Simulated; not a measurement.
The cost of calculations on NbSiH3

NbSiH3 has 5 atoms, and is taken here with a charge of +1 and with spin multiplicity 6, which need not be its ground state. A run at the CCSDT(Q)/def2-SVP level (64 basis functions) took 2.3 min, on 1 thread of an AMD EPYC 7B13 (Zen 3).

Neighbour distances: Nb–Si 2.56 Å, Nb–H 2.16 Å, Si–H 1.47 to 1.53 Å. Single points, run with an electronic-structure code. Settings: def2-SVP (64 functions); core potential. Each run used 1 thread of an AMD EPYC 7B13 (Zen 3).

Method            Energy (hartree)  Correlation energy (hartree)  Wall time  Notes
PBE               −347.57561        –                             20 s       unrestricted
r²SCAN            −347.72192        –                             1.8 min    unrestricted; also forces
HF                −346.61203        –                             6.0 s      unrestricted
B3LYP             −347.75050        –                             6.0 s      unrestricted
r²SCAN0           −347.68280        –                             35 s       unrestricted
ωB97X-V           −347.61268        –                             41 s       unrestricted
B2PLYP            −347.39916        –                             14 s       9 frozen orbitals; unrestricted
RPA@PBE           −346.90577        −0.34229                      23 s       9 frozen orbitals; unrestricted
SC-NEVPT2(11,11)  −346.74244        –                             44 s       frozen core; restricted open-shell
CCSD(T)           −346.78400        −0.18110                      2.4 s      9 frozen orbitals; unrestricted; no search from other starts
CCSDT(Q)          −346.78743        −0.17540                      2.3 min    9 frozen orbitals; unrestricted

No ratio to PBE is drawn for the higher levels, because of different settings or searches for a lower state.

The CCSDT(Q) run was launched with:
    dft run in.yaml --threads 1 --pin off --events-out ev --progress --plain --max-ram 2393MiB

Each time is the wall time of a single run on a shared host, where other jobs can slow it. The times of the program are those of a development build of December 2026. Unless noted, its times include a search for a lower state from other starts. The results hold for the settings shown, and need not be converged.
